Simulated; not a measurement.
# How long does CCSD(T) take for CH4ClO2Si?

CH4ClO2Si (SMILES [CH2][Si](O)(O)Cl) has 9 atoms, and is taken here as neutral and with spin multiplicity 2. A run at the CCSD(T)/def2-TZVPP level (233 basis functions) took 8.0 s, on one NVIDIA H100 GPU and 2 threads of an AMD EPYC 7R13 (Zen 3). Every run below took under a minute.

Neighbour distances include: Si–Cl 2.07 Å, Si–O 1.63 Å, Si–C 1.82 Å, O–H 0.96 Å. Single points, computed with an electronic-structure code. Settings: unrestricted.

| Method | Basis | Energy (hartree) | Correlation energy (hartree) | Dipole (D) | Wall time | Hardware | Notes |
| --- | --- | --- | --- | --- | --- | --- | --- |
| PBE-D4 | def2-TZVPP (233 functions) | −940.32929 | – | 1.06 | 4.5 s | 2 threads, AMD EPYC 7R13 (Zen 3) | also forces |
| r²SCAN-D4 | def2-TZVPP (233 functions) | −940.73334 | – | 1.10 | 9.0 s | 2 threads, AMD EPYC 7R13 (Zen 3) | also forces |
| B3LYP-D4 | def2-TZVPP (233 functions) | −940.92622 | – | 1.09 | 8.5 s | 2 threads, AMD EPYC 7R13 (Zen 3) | also forces |
| PBE0-D4 | def2-TZVPP (233 functions) | −940.40278 | – | – | 7.0 s | 2 threads, AMD EPYC 7R13 (Zen 3) |  |
| ωB97M-V | def2-TZVPP (233 functions) | −940.77460 | – | 1.09 | 20 s | 2 threads, AMD EPYC 7R13 (Zen 3) | also forces |
| B2PLYP | def2-TZVPP (233 functions) | −940.49794 | – | – | 9.5 s | 2 threads, AMD EPYC 7R13 (Zen 3) | 13 frozen orbitals |
| MP2 | def2-QZVPP (431 functions) | −939.64019 | −1.00115 | – | 3.1 s | 1 × NVIDIA H100 + 2 threads, AMD EPYC 7R13 (Zen 3) | 13 frozen orbitals |
| CCSD(T) | def2-TZVPP (233 functions) | −939.60421 | −0.99653 | – | 8.0 s | 1 × NVIDIA H100 + 2 threads, AMD EPYC 7R13 (Zen 3) | 13 frozen orbitals |

No ratio to PBE-D4/def2-TZVPP is drawn for the higher levels, because of different hardware or settings or searches for a lower state.

Neighbour distances at the start include: Si–Cl 2.10 Å, Si–O 1.66 to 1.67 Å, Si–C 1.84 Å, O–H 0.97 Å. Geometry optimisation, run with an electronic-structure code. Settings: def2-TZVP (191 functions); unrestricted. PBE0-D4 took 20 s on one NVIDIA H100 GPU and 2 threads of an AMD EPYC 7R13 (Zen 3). Result: energy −940.39883 hartree, dipole 1.12 D.

The CCSD(T)/def2-TZVPP run was launched with `dft run in.yaml --threads 2 --pin off --events-out ev --progress --plain --max-ram 32768MiB --backend cuda --devices 0, --max-vram 18GiB`.

Each time is the wall time of a single run on a shared host, where other jobs can slow it. Other jobs may have used the GPU too. The program was a development build of December 2026, and later builds may differ in speed. Unless noted, its times include a search for a lower state from other starts. The results hold for the settings shown, and need not be converged.
